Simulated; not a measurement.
# BaP2: results and run times by method

The system is a crystal of composition BaP2. A relaxation of cell and atoms at the r²SCAN level (18 atoms, 6×4×6 k mesh) finished in 14 min, on 1 thread of an Intel Xeon 6975P-C (Granite Rapids).

Starting cell: 18 atoms, space group P2_1/c, edges of 6.443, 12.307 and 7.764 Å, angles of 90°, 126.6° and 90°, 27.44 Å³ per atom. Relaxations of cell and atoms, computed with an electronic-structure code. Settings: no spin polarisation.
- PBE (plane waves to 420 eV with PAW; 8×4×6 mesh): 29 min on 1 thread of an Intel Xeon Platinum 8488C (Sapphire Rapids); relaxed volume 27.33 Å³/atom, gap 0.57 eV
- r²SCAN (plane waves to 500 eV with PAW; 6×4×6 mesh): 14 min on 1 thread of an Intel Xeon 6975P-C (Granite Rapids); relaxed volume 27.19 Å³/atom, gap 0.78 eV

No cost ratio is given, since the runs differ in hardware and settings.

The r²SCAN run was launched with `dft run input.yaml --threads 1 --pin off --max-ram 3072MiB --backend cpu --events-out ev --progress --plain --runs-dir out`.

Each time is the wall time of a single run on a shared host, where other jobs can slow it. The times of the program are those of a development build of December 2026. Gaps are read on the k mesh, which can miss the band edges. Results belong to these settings; their convergence is not shown here.
